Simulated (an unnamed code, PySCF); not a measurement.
# What CCSD(T) cost for C4H7FSi2

C4H7FSi2 (SMILES F[SiH]1C=C[SiH2]C=C1) has 14 atoms, and is taken here as neutral and with spin multiplicity 1. A run at the CCSD(T)/def2-SVP level (141 basis functions) took 24 s in the unnamed code, on 4 threads of an Arm Neoverse V1.

Neighbour distances include: Si–F 1.62 Å, Si–C 1.88 Å, C–C 1.33 Å, Si–H 1.46 to 1.47 Å. TDDFT calculations with polarisability, computed with PySCF 2.14.0 (with in-house routines). Settings: def2-SVPD (207 functions); density fitting. Hardware for each run: 1 thread of an Arm Neoverse V1.

| Method | Lowest singlet excitation (eV) | HOMO–LUMO gap (eV) | Notes |
| --- | --- | --- | --- |
| LDA | 4.54 | 4.34 | 6 singlets and 2 triplets; Tamm–Dancoff; continuum solvent, benzene |
| PBE0 | 5.24 | 6.70 | 6 singlets and 2 triplets |

Another geometry was used too. Neighbour distances include: Si–F 1.65 Å, Si–C 1.87 to 1.88 Å, C–C 1.36 Å, Si–H 1.50 to 1.51 Å. Single points, computed with the unnamed code. Each run used 4 threads of an Arm Neoverse V1.

| Method | Basis | Energy (hartree) | Correlation energy (hartree) | Wall time | Notes |
| --- | --- | --- | --- | --- | --- |
| MP2 | def2-TZVPP (337 functions) | −834.13255 | −1.11279 | 11 s | 15 frozen orbitals |
| CCSD(T) | def2-SVP (141 functions) | −833.49715 | −0.98632 | 24 s | 15 frozen orbitals |

No ratio is drawn from the two times, since the runs differ in settings.

Neighbour distances include: Si–F 1.62 Å, Si–C 1.88 Å, C–C 1.33 Å, Si–H 1.46 to 1.47 Å. Single point, run with the unnamed code. Settings: def2-SVP (141 functions); no search from other starts. r²SCAN-D4 took 2.2 s on 4 threads of an Arm Neoverse V1. Result: energy −834.92788 hartree.

The CCSD(T)/def2-SVP run was launched with `dft run input.yaml --threads 4 --pin off --max-ram 7830MiB --events-out events.jsonl --progress --plain --runs-dir runs`.

Times are wall-clock times, each measured once on a shared host, where other jobs can slow it. The unnamed code was a development build of December 2026, and later builds may differ in speed. Unless noted, its times include a search for a lower state from other starts. Results belong to these settings; their convergence is not shown here.
